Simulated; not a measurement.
# The cost of calculations on CH10BNSi2

CH10BNSi2 (SMILES CBN([SiH3])[SiH3]) has 15 atoms, and is taken here as neutral and with spin multiplicity 3, which need not be its ground state. A run at the PBE0/def2-SVPD level (188 basis functions) took 67 s, on 2 threads of an Intel Xeon at 2.7 GHz. Every run below took under five minutes.

Neighbour distances include: Si–N 1.78 Å, B–N 1.43 Å, B–C 1.58 Å, Si–H 1.49 Å. Single point, computed with an electronic-structure code. Settings: def2-SVPD (188 functions); unrestricted. PBE0 took 67 s on 2 threads of an Intel Xeon at 2.7 GHz. Result: energy −701.89036 hartree.

Another geometry was used too. Neighbour distances include: Si–N 1.76 Å, B–N 1.41 Å, B–C 1.58 Å, Si–H 1.46 to 1.47 Å. Single point, computed with an electronic-structure code. Settings: def2-SVP (128 functions); unrestricted; no search from other starts. r²SCAN-D4 took 7.2 s on 2 threads of an Intel Xeon at 2.7 GHz. Result: energy −702.15811 hartree.

The PBE0/def2-SVPD run was launched with `dft run input.yaml --threads 2 --pin off --max-ram 4350MiB --events-out events.jsonl --progress --plain --runs-dir runs`.

Each time is the wall time of a single run on a host shared with other jobs, which makes it rough. The program was a development build of December 2026, and later builds may differ in speed. Unless noted, its times include a search for a lower state from other starts. The results hold for the settings shown, and need not be converged.
